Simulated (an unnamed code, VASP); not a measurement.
# The cost of calculations on K8Mg7F24

The system is a supercell of composition K8Mg7F24 with a charge of −2 per cell. A run at the HSE06 level (39 atoms, 1×1×1 shifted k mesh) needed 7.5 s in the unnamed code, on one NVIDIA GB300 GPU and 8 threads of an Arm Neoverse V2.

Cell: 39 atoms, edges of 7.983 Å, angles of 90°, 13.04 Å³ per atom. Single point with forces, populations and analysis of states, computed with the unnamed code. Settings: plane waves to 420 eV with PAW; a 1×1×1 shifted k mesh; no spin polarisation; symmetry off. HSE06 took 7.5 s on one NVIDIA GB300 GPU and 8 threads of an Arm Neoverse V2. Result: gap 9.89 eV, largest force 0.159 eV/Å.

The cell is the same as above. Single point with forces and stress, run with VASP 6.6.1. Settings: plane waves to 520 eV with PAW (F, K_sv, Mg); a 1×1×1 shifted k mesh; no spin polarisation; symmetry off; PBEsol. Result: largest force 0.017 eV/Å.

The HSE06 run was launched with `dft run in.yaml --threads 8 --pin off --max-ram 118750MiB --runs-dir r --events-out ev --progress --plain --backend cuda --devices 0,`.

Times are wall-clock times, each measured once on a shared host, where other jobs can slow it. Other jobs may have used the GPU too. The times of the unnamed code are those of a development build of December 2026. Gaps lie between the cell's highest filled and lowest empty level on the k mesh. The 1×1×1 mesh is coarse, and a denser one would cost more. Results belong to these settings; their convergence is not shown here.
